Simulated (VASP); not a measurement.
# Timings for OsTe2: PBE, r²SCAN and more

The system is a crystal of composition OsTe2. A run at the r²SCAN level (3 atoms, 7×7×7 k mesh) needed 7.2 min in VASP, with 1 MPI rank on an AMD EPYC 7R13 (Zen 3).

Cell: 3 atoms, space group Fm-3m, edges of 4.745 Å, angles of 60°, 25.19 Å³ per atom. Single points with bands on a path, run with VASP 6.6.1. Settings: plane waves to 520 eV with PAW (Os, Te); a 7×7×7 k mesh; no spin polarisation. Hardware for each run: 1 MPI rank on an AMD EPYC 7R13 (Zen 3).

| Method | Gap (eV) | Pressure (GPa) | Wall time |
| --- | --- | --- | --- |
| LDA | none | −13.5 | 2.5 min |
| PBE | none | −7.8 | 3.1 min |
| TPSS | none | −8.8 | 7.6 min |
| r²SCAN | none | −9.2 | 7.2 min |

With matching settings and hardware, r²SCAN took about 2.3 times as long as PBE.

The r²SCAN run was launched with `mpirun -np 1 vasp_std > vasp.out`.

Times are wall-clock times, each measured once on a host shared with other jobs, which makes it rough. The results hold for the settings shown, and need not be converged.
